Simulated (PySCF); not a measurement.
# The cost of calculations on C5H9NOSi

C5H9NOSi (SMILES CO[SiH2]n1cccc1) has 17 atoms, and is taken here as neutral and with spin multiplicity 1. An NMR calculation at the PBE0/pcSseg-1 level (188 basis functions) took 32 s in PySCF, on 1 thread of an Intel Xeon Platinum 8488C (Sapphire Rapids). Every run below took under a minute.

Neighbour distances include: Si–O 1.61 Å, Si–N 1.75 Å, C–O 1.40 Å, C–N 1.37 Å. NMR calculations, computed with PySCF 2.14.0 (with in-house routines). Settings: pcSseg-1 (188 functions); density fitting. Each run used 1 thread of an Intel Xeon Platinum 8488C (Sapphire Rapids).

| Method | Mean C shielding (ppm) | Mean H shielding (ppm) | HOMO–LUMO gap (eV) | Wall time | Notes |
| --- | --- | --- | --- | --- | --- |
| OPBE | 86.2 | 26.05 | 4.95 | 26 s | continuum solvent, dichloromethane |
| PBE0 | 79.5 | 26.22 | 6.66 | 32 s | also field gradients |

No cost ratio is given, since the runs differ in settings.

Each time is the wall time of a single run on a host shared with other jobs, which makes it rough. Results belong to these settings; their convergence is not shown here.
